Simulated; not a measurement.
# C3H3B at 6 levels of theory: results, times and hardware

C3H3B has 7 atoms, and is taken here as neutral and with spin multiplicity 1. A run at the CCSD(T)/def2-TZVPP level (166 basis functions) needed 27 s, on 2 threads of an Intel Xeon Platinum 8175M (Skylake). Every run below took under a minute.

Neighbour distances: C–C 1.29 to 1.47 Å, B–C 1.37 Å, C–H 1.08 Å, B–H 1.17 Å. Single points, run with an electronic-structure code. Settings: def2-TZVPP (166 functions). Each run used 2 threads of an Intel Xeon Platinum 8175M (Skylake).

| Method | Energy (hartree) | Correlation energy (hartree) | HOMO–LUMO gap (eV) | Wall time | Notes |
| --- | --- | --- | --- | --- | --- |
| PBE-D4 | −140.65067 | – | – | 2.4 s |  |
| r²SCAN-D4 | −140.75126 | – | – | 3.7 s |  |
| B3LYP-D4 | −140.85688 | – | – | 3.2 s |  |
| PBE0-D4 | −140.66263 | – | 3.89 | 3.1 s |  |
| ωB97M-V | −140.78011 | – | – | 8.0 s |  |
| CCSD(T) | −140.50511 | −0.60256 | – | 27 s | 4 frozen orbitals |

On like hardware and at like settings, r²SCAN-D4 took about 1.6 times as long as PBE-D4, ωB97M-V about 3.4 times and CCSD(T) about 11 times.

The CCSD(T) run was launched with `dft run in.yaml --threads 2 --pin off --events-out ev --progress --plain --max-ram 4352MiB`.

Each time is the wall time of a single run on a host shared with other jobs, which makes it rough. The times of the program are those of a development build of December 2026. Unless noted, its times include a search for a lower state from other starts. The results hold for the settings shown, and need not be converged.
